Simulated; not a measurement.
# How long does r²SCAN take for Mg3Sn3N?

The system is a crystal of composition Mg3Sn3N. A run at the r²SCAN level (7 atoms, 12×12×2 k mesh) needed 46 s, on 1 thread of an Arm Neoverse V2. Every run below took under a minute.

Cell: 7 atoms, space group P3m1, edges of 3.304, 3.304 and 15.767 Å, angles of 90°, 90° and 120°, 21.29 Å³ per atom. Single points with forces and stress, run with an electronic-structure code. Settings: no spin polarisation. Each run used 1 thread of an Arm Neoverse V2.

| Method | Basis | k mesh | Gap (eV) | Pressure (GPa) | Largest force (eV/Å) | Wall time |
| --- | --- | --- | --- | --- | --- | --- |
| PBE | PAW, 420 eV | 6×6×2 | none | 0.0 | 0.122 | 8.0 s |
| r²SCAN | PAW, 500 eV | 12×12×2 | none | −1.6 | 0.190 | 46 s |

No cost ratio is given, since the runs differ in settings.

The r²SCAN run was launched with `dft run input.yaml --threads 1 --pin off --max-ram 2560MiB --backend cpu --events-out ev --progress --plain --runs-dir out`.

Times are wall-clock times, each measured once on a host shared with other jobs, which makes it rough. The program was a development build of December 2026, and later builds may differ in speed. Results belong to these settings; their convergence is not shown here.
